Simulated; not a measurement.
# What PBE and HSE06 cost for In32O48Cl

The system is a supercell of composition In32O48Cl with a charge of −1 per cell. A run at the HSE06 level (81 atoms, 1×1×1 k mesh) took 7.2 min, on 8 threads of an Arm Neoverse V2, building on an earlier run.

Cell: 81 atoms, edges of 10.289 Å, angles of 90°, 13.45 Å³ per atom. Single points with forces, run with an electronic-structure code. Settings: a 1×1×1 k mesh; spin-polarised; total moment held. Each one ran with 8 threads of an Arm Neoverse V2.

| Method | Basis | Gap (eV) | Largest force (eV/Å) | Net moment (μB) | Wall time | Notes |
| --- | --- | --- | --- | --- | --- | --- |
| PBE | PAW (an earlier set), 420 eV | none | 0.011 | 2.00 | 7.9 s | started from an earlier run |
| r²SCAN | PAW (an earlier set), 500 eV | none | 0.212 | 2.00 | 43 s |  |
| HSE06 | PAW (an earlier set), 420 eV | 0.14 | 0.609 | 2.00 | 7.2 min | started from an earlier run; also populations, field gradients and analysis of states |

No ratio to PBE is drawn for r²SCAN or HSE06, since the runs differ in settings. HSE06 gives a gap of 0.14 eV where PBE gives none. At one k point in this cell, the results of HSE06 may be off.

The HSE06 run was launched with `dft run input.yaml --threads 8 --pin off --max-ram 19783MiB --backend cpu --events-out ev --progress --plain --runs-dir out`.

Each time is the wall time of a single run on a shared host, where other jobs can slow it. The program was a development build of December 2026, and later builds may differ in speed. With spin, its times can include a search for a lower state. Gaps lie between the cell's highest filled and lowest empty level on the k mesh. The 1×1×1 mesh is coarse, and a denser one would cost more. Results belong to these settings; their convergence is not shown here.
